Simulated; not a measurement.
# C2H10InN at 3 levels of theory: results, times and hardware

C2H10InN has 14 atoms, and is taken here with a charge of +1 and with spin multiplicity 2. A run at the PBE0-D4/def2-TZVP level (203 basis functions) finished in 17 s, on 4 threads of an Arm Neoverse V1. Every run below took under a minute.

Neighbour distances include: In–N 2.42 Å, C–N 1.47 Å, In–H 1.76 Å, N–H 1.03 Å. Single points, run with an electronic-structure code. Settings: def2-TZVP (203 functions); unrestricted; no search from other starts; core potential. Each one ran with 4 threads of an Arm Neoverse V1.
- PBE-D4 (started from an earlier run): 7.5 s; energy −326.61583 hartree
- B97M-V (started from an earlier run): 24 s; energy −326.78513 hartree
- PBE0-D4: 17 s; energy −326.62566 hartree

No ratio to PBE-D4 is drawn for B97M-V or PBE0-D4, because of different settings or a start from an earlier run.

The PBE0-D4 run was launched with `dft run in.yaml --threads 4 --pin off --events-out ev --progress --plain --max-ram 4787MiB`.

Each time is the wall time of a single run on a shared host, where other jobs can slow it. The program was a development build of December 2026, and later builds may differ in speed. Results belong to these settings; their convergence is not shown here.
